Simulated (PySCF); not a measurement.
Ge2Si2H10O at 2 levels of theory: results, times and hardware

Ge2Si2H10O (SMILES [SiH3]O[SiH2][GeH2][GeH3]) has 15 atoms, and is taken here as neutral and with spin multiplicity 1. A TDDFT calculation at the PBE0/def2-SVPD level (227 basis functions) took 91 s in PySCF, on 1 thread of an Arm Neoverse N1.

Neighbour distances include: Ge–Ge 2.39 Å, Ge–Si 2.34 Å, Si–O 1.62 Å, Ge–H 1.50 to 1.52 Å. TDDFT calculation with polarisability and fields on a grid, computed with PySCF 2.14.0 (with in-house routines). Settings: def2-SVPD (227 functions); density fitting. PBE0 (6 singlets and 2 triplets) took 91 s on 1 thread of an Arm Neoverse N1. Result: lowest singlet excitation 6.07 eV, HOMO–LUMO gap 7.19 eV.

Another geometry was used too. Neighbour distances include: Ge–Ge 2.42 Å, Ge–Si 2.39 Å, Si–O 1.66 Å, Ge–H 1.54 Å. TDDFT calculation with polarisability, run with PySCF 2.14.0 (with in-house routines). Settings: def2-SVPD (227 functions); density fitting; continuum solvent, acetone. CAM-B3LYP (6 singlets) took 90 s on 1 thread of an Arm Neoverse N1. Result: lowest singlet excitation 6.15 eV, HOMO–LUMO gap 9.20 eV.

Times are wall-clock times, each measured once on a shared host, where other jobs can slow it. Results belong to these settings; their convergence is not shown here.
